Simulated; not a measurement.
# AlCl2F: results and run times by method

AlCl2F has 4 atoms, and is taken here with a charge of +1 and with spin multiplicity 2. A run at the CCSD(T)/def2-TZVPP level (157 basis functions) needed 29 s, on 4 threads of an Intel Xeon 6975P-C (Granite Rapids).

Neighbour distances: Al–Cl 2.06 Å, Al–F 1.63 Å. Single points, run with an electronic-structure code. Settings: unrestricted. Hardware for each run: 4 threads of an Intel Xeon 6975P-C (Granite Rapids).

| Method | Basis | Energy (hartree) | Correlation energy (hartree) | Wall time | Notes |
| --- | --- | --- | --- | --- | --- |
| PBE-D4 | def2-TZVPP (157 functions) | −1261.95114 | – | 6.5 s |  |
| r²SCAN-D4 | def2-TZVPP (157 functions) | −1262.42408 | – | 17 s |  |
| B3LYP-D4 | def2-TZVPP (157 functions) | −1262.59796 | – | 2.8 s |  |
| PBE0-D4 | def2-TZVPP (157 functions) | −1262.02917 | – | 3.8 s |  |
| ωB97M-V | def2-TZVPP (157 functions) | −1262.44853 | – | 11 s |  |
| B2PLYP | def2-TZVPP (157 functions) | −1262.11282 | – | 5.5 s | 16 frozen orbitals |
| MP2 | def2-QZVPP (267 functions) | −1261.00120 | −0.71823 | 37 s | 16 frozen orbitals |
| CCSD(T) | def2-TZVPP (157 functions) | −1260.96555 | −0.72111 | 29 s | 16 frozen orbitals |

No ratio to PBE-D4/def2-TZVPP is drawn for the higher levels, because of different settings or searches for a lower state. The T1 diagnostic reaches 0.050, so coupled cluster is less dependable here than usual.

The CCSD(T)/def2-TZVPP run was launched with `dft run in.yaml --threads 4 --pin off --events-out ev --progress --plain --max-ram 10444MiB`.

Times are wall-clock times, each measured once on a shared host, where other jobs can slow it. The times of the program are those of a development build of December 2026. Unless noted, its times include a search for a lower state from other starts. Results belong to these settings; their convergence is not shown here.
